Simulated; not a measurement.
# Timings for LaSn31O63: PBE, HSE06 and more

The system is a supercell of composition LaSn31O63 with a charge of −1 per cell. A run at the HSE06 level (95 atoms, 1×1×1 k mesh) took 25 s, on one NVIDIA H100 GPU and 4 threads of an AMD EPYC 7R13 (Zen 3), building on an earlier run.

Cell: 95 atoms, edges of 11.626, 11.626 and 13.654 Å, angles of 54°, 54° and 71.9°, 12.71 Å³ per atom. Single points with forces, run with an electronic-structure code. Settings: a 1×1×1 k mesh; no spin polarisation. Each one ran with one NVIDIA H100 GPU and 4 threads of an AMD EPYC 7R13 (Zen 3).

| Method | Basis | Gap (eV) | Largest force (eV/Å) | Wall time | Notes |
| --- | --- | --- | --- | --- | --- |
| PBE | PAW (an earlier set), 420 eV | 1.79 | 0.015 | 2.3 s | started from an earlier run |
| r²SCAN | PAW (an earlier set), 500 eV | 1.71 | 0.419 | 4.1 s |  |
| HSE06 | PAW (an earlier set), 420 eV | 1.91 | 0.497 | 25 s | started from an earlier run; also populations and analysis of states |

No ratio to PBE is drawn for r²SCAN or HSE06, since the runs differ in settings. The gap is 0.12 eV wider with HSE06 than with PBE. At one k point in this cell, the results of HSE06 may be off.

Times are wall-clock times, each measured once on a host shared with other jobs, which makes it rough. Other jobs may have used the GPU too. The times of the program are those of a development build of December 2026. Gaps lie between the cell's highest filled and lowest empty level on the k mesh. The results hold for the settings shown, and need not be converged.
